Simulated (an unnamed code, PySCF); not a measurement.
# How long does CCSD(T) take for BH2OCl3?

BH2OCl3 (SMILES [OH2+][B-](Cl)(Cl)Cl) has 7 atoms, and is taken here as neutral and with spin multiplicity 1. A run at the CCSD(T)/def2-QZVPP level (384 basis functions) needed 8.0 s in the unnamed code, on one NVIDIA H100 GPU and 2 threads of an AMD EPYC 7R13 (Zen 3).

Neighbour distances: B–Cl 1.79 to 1.82 Å, B–O 1.66 Å, O–H 0.97 Å. Single points, computed with the unnamed code.

| Method | Basis | Energy (hartree) | Correlation energy (hartree) | HOMO–LUMO gap (eV) | Dipole (D) | Wall time | Hardware | Notes |
| --- | --- | --- | --- | --- | --- | --- | --- | --- |
| BLYP-D4 | def2-TZVPP (216 functions) | −1482.06889 | – | 5.30 | – | 2.3 s | 2 threads, AMD EPYC 7R13 (Zen 3) |  |
| revPBE-D4 | def2-TZVPP (216 functions) | −1481.82765 | – | 5.56 | – | 2.3 s | 2 threads, AMD EPYC 7R13 (Zen 3) |  |
| B97M-V | def2-TZVPP (216 functions) | −1481.72684 | – | 6.24 | – | 7.5 s | 2 threads, AMD EPYC 7R13 (Zen 3) |  |
| r²SCAN-D4 | def2-TZVPP (216 functions) | −1481.95537 | – | 6.50 | 4.75 | 5.5 s | 2 threads, AMD EPYC 7R13 (Zen 3) | also forces |
| HSE06-D4 | def2-TZVPP (216 functions) | −1481.50688 | – | 7.05 | – | 4.0 s | 2 threads, AMD EPYC 7R13 (Zen 3) |  |
| PBE0-D4 | def2-TZVPP (216 functions) | −1481.53542 | – | 7.83 | – | 3.9 s | 2 threads, AMD EPYC 7R13 (Zen 3) |  |
| r²SCAN0-D4 | def2-TZVPP (216 functions) | −1481.93422 | – | 8.47 | – | 6.0 s | 2 threads, AMD EPYC 7R13 (Zen 3) |  |
| B2PLYP | def2-TZVPP (216 functions) | −1481.63155 | – | – | – | 5.5 s | 2 threads, AMD EPYC 7R13 (Zen 3) | 17 frozen orbitals |
| RPA@PBE | def2-TZVPP (216 functions) | −1480.84744 | −1.48765 | – | – | 4.6 s | 2 threads, AMD EPYC 7R13 (Zen 3) | 17 frozen orbitals |
| CCSD(T) | def2-TZVPP (216 functions) | −1480.43863 | −1.02281 | – | – | 2.1 s | 1 × NVIDIA H100 + 2 threads, AMD EPYC 7R13 (Zen 3) | 17 frozen orbitals |
| CCSD(T) | def2-QZVPP (384 functions) | −1480.56809 | −1.10993 | – | – | 8.0 s | 1 × NVIDIA H100 + 2 threads, AMD EPYC 7R13 (Zen 3) | 17 frozen orbitals |

With matching settings and hardware, PBE0-D4/def2-TZVPP took about 1.7 times as long as BLYP-D4/def2-TZVPP, B2PLYP/def2-TZVPP about 2.4 times and RPA@PBE/def2-TZVPP about 2.0 times. No ratio to BLYP-D4/def2-TZVPP is drawn for r²SCAN-D4/def2-TZVPP, CCSD(T)/def2-TZVPP or CCSD(T)/def2-QZVPP, since the runs differ in hardware or settings.

Neighbour distances: B–Cl 1.79 to 1.82 Å, B–O 1.66 Å, O–H 0.97 Å. Single points, run with PySCF 2.14.0. Settings: def2-TZVPP (216 functions); density fitting. Hardware for each run: 2 threads of an Intel Xeon Platinum 8488C (Sapphire Rapids).

| Method | Energy (hartree) | Correlation energy (hartree) | HOMO–LUMO gap (eV) | Dipole (D) | Notes |
| --- | --- | --- | --- | --- | --- |
| PBE-D4 | −1481.41933 | – | 5.52 | 4.60 |  |
| r²SCAN-D4 | −1481.95561 | – | 6.50 | 4.76 |  |
| B3LYP-D4 | −1482.15092 | – | 7.15 | 4.70 |  |
| B2PLYP | −1481.63148 | – | – | – | 17 frozen orbitals |
| MP2 | −1480.34956 | −0.93387 | – | – | 17 frozen orbitals |
| CCSD(T) | −1480.43994 | −1.02425 | – | – | 17 frozen orbitals |

MP2 gives 91 % of the correlation energy of CCSD(T).

The CCSD(T)/def2-QZVPP run was launched with `dft run in.yaml --threads 2 --pin off --events-out ev --progress --plain --max-ram 20480MiB --backend cuda --devices 0, --max-vram 18GiB`.

Each time is the wall time of a single run on a host shared with other jobs, which makes it rough. Other jobs may have used the GPU too. The unnamed code was a development build of December 2026, and later builds may differ in speed. Unless noted, its times include a search for a lower state from other starts. The results hold for the settings shown, and need not be converged.
